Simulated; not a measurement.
# How long does PBE0 take for C6H8B2?

C6H8B2 (SMILES Bc1cccc(B)c1) has 16 atoms, and is taken here as neutral and with spin multiplicity 3, which need not be its ground state. A run at the PBE0/def2-SVPD level (224 basis functions) needed 32 s, on 2 threads of an Intel Xeon 6975P-C (Granite Rapids). Every run below took under a minute.

Neighbour distances: C–C 1.40 to 1.42 Å, B–C 1.54 Å, C–H 1.09 to 1.10 Å, B–H 1.21 Å. Single point, computed with an electronic-structure code. Settings: def2-SVPD (224 functions); unrestricted. PBE0 took 32 s on 2 threads of an Intel Xeon 6975P-C (Granite Rapids). Result: energy −282.43768 hartree.

Another geometry was used too. Neighbour distances: C–C 1.38 to 1.40 Å, B–C 1.55 Å, C–H 1.08 Å, B–H 1.17 Å. Single point, computed with an electronic-structure code. Settings: def2-SVP (152 functions); unrestricted; no search from other starts. r²SCAN-D4 took 4.8 s on 2 threads of an Intel Xeon 6975P-C (Granite Rapids). Result: energy −282.60166 hartree.

The PBE0/def2-SVPD run was launched with `dft run input.yaml --threads 2 --pin off --max-ram 5220MiB --events-out events.jsonl --progress --plain --runs-dir runs`.

Times are wall-clock times, each measured once on a host shared with other jobs, which makes it rough. The times of the program are those of a development build of December 2026. Unless noted, its times include a search for a lower state from other starts. The results hold for the settings shown, and need not be converged.
